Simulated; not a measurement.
Timings for C8H17AsCuNO: PBE and PBE0

C8H17AsCuNO has 29 atoms, and is taken here with a charge of −1 and with spin multiplicity 2. A run at the PBE0-D4/def2-SVP level (288 basis functions) finished in 42 s, on 4 threads of an Arm Neoverse V2. Every run below took under a minute.

Neighbour distances include: Cu–As 2.26 Å, C–As 1.97 Å, Cu–O 2.02 Å, Cu–N 1.90 Å. Single points, computed with an electronic-structure code. Settings: def2-SVP (288 functions); unrestricted; no search from other starts. Hardware for each run: 4 threads of an Arm Neoverse V2.

Method   Energy (hartree)  Wall time  Notes
PBE-D4   −4319.52615       41 s       started from an earlier run
PBE0-D4  −4319.63229       42 s

No ratio is drawn from the two times, since the runs differ in settings. The highest filled level lies above zero in at least one run, where the extra charge is then held only by the finite basis.

The PBE0-D4 run was launched with:
    dft run in.yaml --threads 4 --pin off --events-out ev --progress --plain --max-ram 6963MiB

Times are wall-clock times, each measured once on a shared host, where other jobs can slow it. The program was a development build of December 2026, and later builds may differ in speed. Results belong to these settings; their convergence is not shown here.
